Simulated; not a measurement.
How long does r²SCAN take for CH6GaNSi?

CH6GaNSi has 10 atoms, and is taken here as neutral and with spin multiplicity 1. A run at the r²SCAN-D4/def2-SVP level (108 basis functions) needed 3.9 s, on 2 threads of an Intel Xeon at 2.5 GHz (Skylake/Cascade Lake). Every run below took under ten seconds.

Neighbour distances include: Ga–Si 2.60 Å, Ga–N 2.01 Å, Si–N 1.70 Å, C–N 1.44 Å. No bond of normal length joins CH4GaNSi, H and H, which come within 0.82 Å. Single points, computed with an electronic-structure code. Hardware for each run: 2 threads of an Intel Xeon at 2.5 GHz (Skylake/Cascade Lake).

Method     Basis                     Energy (hartree)  Wall time  Notes
r²SCAN-D4  def2-SVP (108 functions)  −2310.25485       3.9 s      no search from other starts
HF         STO-3G (43 functions)     −2280.97933       3.9 s

No ratio is drawn from the two times, since the runs differ in settings.

The r²SCAN-D4/def2-SVP run was launched with:
    dft run input.yaml --threads 2 --pin off --max-ram 4350MiB --events-out events.jsonl --progress --plain --runs-dir runs

Times are wall-clock times, each measured once on a host shared with other jobs, which makes it rough. The program was a development build of December 2026, and later builds may differ in speed. Unless noted, its times include a search for a lower state from other starts. Results belong to these settings; their convergence is not shown here.
